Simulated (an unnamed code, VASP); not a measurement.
# BBiSb2: results and run times by method

The system is a crystal of composition BBiSb2. A relaxation of cell and atoms at the r²SCAN+rVV10 level (8 atoms, 6×6×6 k mesh) finished in 2.0 min in the unnamed code, on 4 threads of an Arm Neoverse V1.

Starting cell: 8 atoms, space group I4_1/amd, edges of 7.113 Å, angles of 131.8°, 131.8° and 70.6°, 24.50 Å³ per atom. Relaxation of cell and atoms, run with the unnamed code. Settings: plane waves to 500 eV with PAW; a 6×6×6 k mesh; no spin polarisation. r²SCAN+rVV10 took 2.0 min on 4 threads of an Arm Neoverse V1. Result: relaxed volume 25.04 Å³/atom, no gap.

The cell is the same as at the start above. Single point with forces and stress, run with VASP 6.6.1. Settings: plane waves to 500 eV with PAW (B, Bi_d, Sb); a 6×6×6 k mesh; no spin polarisation; PBEsol. Result: no gap, pressure 0.1 GPa, largest force 0.077 eV/Å.

The r²SCAN+rVV10 run was launched with `dft run input.yaml --threads 4 --pin off --max-ram 4608MiB --backend cpu --events-out ev --progress --plain --runs-dir out`.

Times are wall-clock times, each measured once on a host shared with other jobs, which makes it rough. The times of the unnamed code are those of a development build of December 2026. The results hold for the settings shown, and need not be converged.
